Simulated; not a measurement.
# Timings for C4H10GeS: r²SCAN and PBE0

C4H10GeS (SMILES SC1CC[CH]1[GeH3]) has 16 atoms, and is taken here as neutral and with spin multiplicity 3, which need not be its ground state. A run at the PBE0/def2-SVPD level (225 basis functions) needed 49 s, on 2 threads of an Intel Xeon at 2.5 GHz (Skylake/Cascade Lake). Every run below took under a minute.

Neighbour distances include: Ge–C 1.97 Å, C–S 1.82 Å, C–C 1.55 to 1.56 Å, Ge–H 1.55 Å. Single point, run with an electronic-structure code. Settings: def2-SVPD (225 functions); unrestricted. PBE0 took 49 s on 2 threads of an Intel Xeon at 2.5 GHz (Skylake/Cascade Lake). Result: energy −2632.34098 hartree.

Another geometry was used too. Neighbour distances include: Ge–C 1.98 Å, C–S 1.82 Å, C–C 1.53 to 1.54 Å, Ge–H 1.49 to 1.50 Å. Single point, computed with an electronic-structure code. Settings: def2-SVP (156 functions); unrestricted; no search from other starts. r²SCAN-D4 took 14 s on 2 threads of an Intel Xeon at 2.5 GHz (Skylake/Cascade Lake). Result: energy −2632.77129 hartree.

The PBE0/def2-SVPD run was launched with `dft run input.yaml --threads 2 --pin off --max-ram 5220MiB --events-out events.jsonl --progress --plain --runs-dir runs`.

Each time is the wall time of a single run on a shared host, where other jobs can slow it. The times of the program are those of a development build of December 2026. Unless noted, its times include a search for a lower state from other starts. The results hold for the settings shown, and need not be converged.
